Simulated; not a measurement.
How long does CCSD(T) take for C5H7GeN?

C5H7GeN (SMILES [GeH3][c]1cccnc1) has 14 atoms, and is taken here as neutral and with spin multiplicity 1. A run at the CCSD(T)/def2-SVP level (151 basis functions) finished in 82 s, on 2 threads of an Intel Xeon at 2.7 GHz. Every run below took under five minutes.

Neighbour distances include: Ge–C 1.96 Å, C–N 1.34 Å, C–C 1.40 to 1.41 Å, Ge–H 1.55 Å. Single points, run with an electronic-structure code. Hardware for each run: 2 threads of an Intel Xeon at 2.7 GHz.

Method   Basis                       Energy (hartree)  Correlation energy (hartree)  Wall time  Notes
MP2      def2-TZVPP (332 functions)  −2324.54743       −1.24591                      34 s       15 frozen orbitals
CCSD(T)  def2-SVP (151 functions)    −2323.89402       −1.12742                      82 s       15 frozen orbitals

No ratio is drawn from the two times, since the runs differ in settings.

Another geometry was used too. Neighbour distances include: Ge–C 1.95 Å, C–N 1.32 Å, C–C 1.38 to 1.39 Å, Ge–H 1.49 Å. Single point, computed with an electronic-structure code. Settings: def2-SVP (151 functions); no search from other starts. r²SCAN-D4 took 3.9 s on 2 threads of an Intel Xeon at 2.7 GHz. Result: energy −2325.88540 hartree, HOMO–LUMO gap 4.37 eV.

The CCSD(T)/def2-SVP run was launched with:
    dft run input.yaml --threads 2 --pin off --max-ram 5220MiB --events-out events.jsonl --progress --plain --runs-dir runs

Times are wall-clock times, each measured once on a shared host, where other jobs can slow it. The program was a development build of December 2026, and later builds may differ in speed. Unless noted, its times include a search for a lower state from other starts. Results belong to these settings; their convergence is not shown here.
